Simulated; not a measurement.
# CdGa2Se4: results and run times by method

The system is a crystal of composition CdGa2Se4. A run at the HSE06 level (7 atoms, 4×4×4 k mesh) needed 3.1 min, on 4 threads of an Intel Xeon Platinum 8375C (Ice Lake).

Cell: 7 atoms, space group I-4, edges of 6.797 Å, angles of 129.4°, 129.4° and 74.4°, 26.11 Å³ per atom. Single points with forces, stress and bands on a path, run with an electronic-structure code. Settings: no spin polarisation.

| Method | Basis | k mesh | Gap (eV) | Pressure (GPa) | Largest force (eV/Å) | Wall time | Hardware | Notes |
| --- | --- | --- | --- | --- | --- | --- | --- | --- |
| PBE | PAW, 420 eV | 6×6×6 | 1.47 | 2.0 | 0.239 | 13 s | 4 threads, Intel Xeon Platinum 8375C (Ice Lake) |  |
| r²SCAN | PAW, 500 eV | 6×6×6 | 1.95 | 0.0 | 0.001 | 16 s | 4 threads, Intel Xeon Platinum 8375C (Ice Lake) |  |
| HF | PAW, 420 eV | 4×4×4 | 8.53 | 3.4 | 0.268 | 3.9 min | 4 threads, Intel Xeon Platinum 8375C (Ice Lake) |  |
| HSE06 | PAW, 420 eV | 4×4×4 | 2.40 | 0.3 | 0.022 | 3.1 min | 4 threads, Intel Xeon Platinum 8375C (Ice Lake) | also fields on a grid |
| HSE06 | PAW, 420 eV | 4×4×4 | 2.40 | 0.3 | 0.022 | 4.2 min | 1 × NVIDIA H100 + 1 thread, AMD EPYC 7R13 (Zen 3) | also fields on a grid |
| PBE0 | PAW, 420 eV | 4×4×4 | 3.02 | 0.1 | 0.027 | 3.0 min | 4 threads, Intel Xeon Platinum 8375C (Ice Lake) |  |

At the same numerical settings on the same kind of machine, PBE0 took about 0.78 times as long as HF. A ratio under one can come from fewer iterations or a quieter host. No ratio to HF is drawn for HSE06 (CPU) or HSE06 (GPU), since the runs differ in hardware or settings.

Starting cell: 7 atoms, space group I-4, edges of 6.881 Å, angles of 129.5°, 129.5° and 74.2°, 27.00 Å³ per atom. Relaxations of cell and atoms, run with an electronic-structure code. Settings: a 6×6×6 k mesh; no spin polarisation. Hardware for each run: 4 threads of an Intel Xeon Platinum 8375C (Ice Lake).

| Method | Basis | Relaxed volume (Å³/atom) | Gap (eV) | Wall time |
| --- | --- | --- | --- | --- |
| LDA | PAW, 420 eV | 24.27 | 1.33 | 33 s |
| r²SCAN | PAW, 500 eV | 26.11 | 1.95 | 59 s |

No ratio is drawn from the two times, since the runs differ in settings.

The HSE06 (CPU) run was launched with `dft run input.yaml --threads 4 --pin off --max-ram 7372MiB --backend cpu --events-out ev --progress --plain --runs-dir out`.

Times are wall-clock times, each measured once on a shared host, where other jobs can slow it. Other jobs may have used the GPU too. The times of the program are those of a development build of December 2026. Gaps are read on the k mesh, which can miss the band edges. The results hold for the settings shown, and need not be converged.
